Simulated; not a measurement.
# What PBE and CCSD(T) cost for CH6Si2Te

CH6Si2Te (SMILES C[SiH]1[SiH2][Te]1) has 10 atoms, and is taken here as neutral and with spin multiplicity 1. A run at the CCSD(T)/def2-TZVPP level (249 basis functions) needed 2.8 min, on 4 threads of an Arm Neoverse V2. Every run below took under five minutes.

Neighbour distances include: Si–Te 2.51 Å, Si–Si 2.27 Å, Si–C 1.87 Å, Si–H 1.48 Å. Single points, computed with an electronic-structure code. Settings: core potential. Hardware for each run: 4 threads of an Arm Neoverse V2.

| Method | Basis | Energy (hartree) | Correlation energy (hartree) | HOMO–LUMO gap (eV) | Dipole (D) | Wall time | Notes |
| --- | --- | --- | --- | --- | --- | --- | --- |
| PBE-D4 | def2-TZVPP (249 functions) | −888.44119 | – | 3.93 | 1.79 | 2.7 s | also forces |
| r²SCAN-D4 | def2-TZVPP (249 functions) | −888.82794 | – | 4.40 | 1.93 | 5.5 s | also forces |
| PBE0-D4 | def2-TZVPP (249 functions) | −888.52525 | – | 5.68 | – | 3.3 s |  |
| ωB97M-V | def2-TZVPP (249 functions) | −888.69086 | – | 9.38 | 2.06 | 13 s | also forces |
| ωB97X-V | def2-TZVPP (249 functions) | −888.67616 | – | 9.73 | – | 8.5 s |  |
| B2PLYP | def2-TZVPP (249 functions) | −888.33342 | – | – | – | 6.0 s | 15 frozen orbitals |
| MP2 | def2-QZVPP (459 functions) | −887.39189 | −1.07540 | – | – | 21 s | 15 frozen orbitals |
| CCSD(T) | def2-TZVPP (249 functions) | −887.22846 | −0.93287 | – | – | 2.8 min | 15 frozen orbitals |

With matching settings and hardware, r²SCAN-D4/def2-TZVPP took about 2.1 times as long as PBE-D4/def2-TZVPP, and ωB97M-V/def2-TZVPP about 4.7 times. No ratio to PBE-D4/def2-TZVPP is drawn for the other higher levels, since the runs differ in settings.

The CCSD(T)/def2-TZVPP run was launched with `dft run in.yaml --threads 4 --pin off --events-out ev --progress --plain --max-ram 10444MiB`.

Each time is the wall time of a single run on a host shared with other jobs, which makes it rough. The program was a development build of December 2026, and later builds may differ in speed. Unless noted, its times include a search for a lower state from other starts. The results hold for the settings shown, and need not be converged.
